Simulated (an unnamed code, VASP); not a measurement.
# Timings for FeSi64: HSE06

The system is a supercell of composition FeSi64 with a charge of +1 per cell. A run at the HSE06 level (65 atoms, 1×1×1 k mesh) needed 13 min in VASP, on one NVIDIA H100 GPU and 1 MPI rank on an AMD EPYC 7R13 (Zen 3).

Cell: 65 atoms, edges of 10.939 Å, angles of 90°, 20.14 Å³ per atom. Single point with forces, stress, populations and fields on a grid, run with VASP 6.6.1. Settings: plane waves to 520 eV with PAW (Fe, Si); a 1×1×1 k mesh; spin-polarised; total moment held. HSE06 (PRECFOCK = Fast) took 13 min on one NVIDIA H100 GPU and 1 MPI rank on an AMD EPYC 7R13 (Zen 3). Result: largest force 0.363 eV/Å, net moment 3.00 μB.

The time of HSE06 includes a first step with PBE, which took 4.2 min.

Another structure of this composition: 65 atoms, edges of 10.866 Å, angles of 90°, 19.74 Å³ per atom. Single point with forces, populations and analysis of states, computed with the unnamed code. Settings: plane waves to 500 eV with PAW; a 1×1×1 shifted k mesh; spin-polarised; symmetry off; r²SCAN. Result: gap 0.55 eV, largest force 0.268 eV/Å, net moment 3.00 μB.

Each step of the HSE06 run was launched with `mpirun -np 1 vasp_gam > vasp.out`.

Times are wall-clock times, each measured once on a host shared with other jobs, which makes it rough. Other jobs may have used the GPU too. The unnamed code was a development build of December 2026. Gaps lie between the cell's highest filled and lowest empty level on the k mesh. Results belong to these settings; their convergence is not shown here.
